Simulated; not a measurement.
Si2BiTe5: results and run times by method

The system is a crystal of composition Si2BiTe5. A run at the r²SCAN level (8 atoms, 12×12×2 k mesh) finished in 1.7 min, on 1 thread of an Intel Xeon at 2.5 GHz (Skylake/Cascade Lake). Every run below took under five minutes.

Cell: 8 atoms, space group P-3m1, edges of 4.026, 4.026 and 17.298 Å, angles of 90°, 90° and 120°, 30.36 Å³ per atom. Single points with forces and stress, run with an electronic-structure code. Settings: no spin polarisation. Each run used 1 thread of an Intel Xeon at 2.5 GHz (Skylake/Cascade Lake).

Method  Basis        k mesh   Gap (eV)  Pressure (GPa)  Largest force (eV/Å)  Wall time
PBE     PAW, 420 eV  6×6×2    none      0.0             0.074                 20 s
r²SCAN  PAW, 500 eV  12×12×2  none      −0.7            0.201                 1.7 min

No ratio is drawn from the two times, since the runs differ in settings.

The r²SCAN run was launched with:
    dft run input.yaml --threads 1 --pin off --max-ram 2560MiB --backend cpu --events-out ev --progress --plain --runs-dir out

Times are wall-clock times, each measured once on a shared host, where other jobs can slow it. The times of the program are those of a development build of December 2026. Results belong to these settings; their convergence is not shown here.
